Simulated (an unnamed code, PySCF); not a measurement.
C4H6O2Se: results and run times by method

C4H6O2Se (SMILES C=C([Se]C)C(=O)O) has 13 atoms, and is taken here as neutral and with spin multiplicity 1. A run at the CCSD(T)/def2-SVP level (146 basis functions) needed 35 s in the unnamed code, on 4 threads of an Arm Neoverse V2.

Neighbour distances include: C–Se 1.90 to 1.94 Å, C–O 1.20 to 1.34 Å, C–C 1.34 to 1.49 Å, O–H 0.97 Å. Single points, computed with the unnamed code. Each run used 4 threads of an Arm Neoverse V2.

Method   Basis                       Energy (hartree)  Correlation energy (hartree)  Wall time  Notes
MP2      def2-TZVPP (318 functions)  −2706.03688       −1.38813                      7.8 s      15 frozen orbitals
CCSD(T)  def2-SVP (146 functions)    −2705.20590       −1.21226                      35 s       15 frozen orbitals

No ratio is drawn from the two times, since the runs differ in settings.

Another geometry was used too. Neighbour distances include: C–Se 1.90 to 1.95 Å, C–O 1.20 to 1.34 Å, C–C 1.33 to 1.48 Å, O–H 0.97 Å. TDDFT calculation with polarisability, computed with PySCF 2.14.0 (with in-house routines). Settings: def2-SVPD (215 functions); density fitting; PBE0 (6 singlets and 2 triplets). Result: lowest singlet excitation 3.93 eV, HOMO–LUMO gap 4.69 eV.

Another geometry was used too. Neighbour distances include: C–Se 1.91 to 1.96 Å, C–O 1.20 to 1.34 Å, C–C 1.33 to 1.48 Å, O–H 0.97 Å. Single point, run with the unnamed code. Settings: def2-SVP (146 functions); no search from other starts. r²SCAN-D4 took 1.8 s on 4 threads of an Arm Neoverse V2. Result: energy −2707.33556 hartree.

The CCSD(T)/def2-SVP run was launched with:
    dft run input.yaml --threads 4 --pin off --max-ram 7830MiB --events-out events.jsonl --progress --plain --runs-dir runs

Each time is the wall time of a single run on a shared host, where other jobs can slow it. The unnamed code was a development build of December 2026, and later builds may differ in speed. Unless noted, its times include a search for a lower state from other starts. Results belong to these settings; their convergence is not shown here.
